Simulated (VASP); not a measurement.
# How long does r²SCAN take for Cr3TeO8?

The system is a periodic cell of composition Cr3TeO8. A run at the r²SCAN level (24 atoms, 7×7×4 k mesh) took 13 min in VASP, on one NVIDIA H100 GPU and 4 MPI ranks on an AMD EPYC 7R13 (Zen 3).

Cell: 24 atoms, space group P6_3mc, edges of 5.980, 5.980 and 9.180 Å, angles of 90°, 90° and 120°, 11.85 Å³ per atom. Single points with forces, stress and field gradients, run with VASP 6.6.1. Settings: no spin polarisation.

| Method | Basis | k mesh | Gap (eV) | Pressure (GPa) | Largest force (eV/Å) | Wall time | Hardware |
| --- | --- | --- | --- | --- | --- | --- | --- |
| PBE | PAW (Cr_pv, O, Te), 520 eV | 5×5×3 | none | −7.2 | 1.600 | 12 min | 1 MPI rank, Intel Xeon Platinum 8488C (Sapphire Rapids) |
| r²SCAN | PAW (Cr_pv, O, Te), 580 eV | 7×7×4 | none | −14.1 | 1.635 | 13 min | 1 × NVIDIA H100 + 4 MPI ranks, AMD EPYC 7R13 (Zen 3) |

No ratio is drawn from the two times, since the runs differ in hardware and settings. The forces show that the atoms are well away from equilibrium. The time of r²SCAN includes a first step with PBE, which took 5.6 min. A busy host probably lengthened the run of r²SCAN.

Each step of the r²SCAN run was launched with `mpirun -np 4 vasp_std > vasp.out`.

Times are wall-clock times, each measured once on a shared host, where other jobs can slow it. Other jobs may have used the GPU too. Results belong to these settings; their convergence is not shown here.
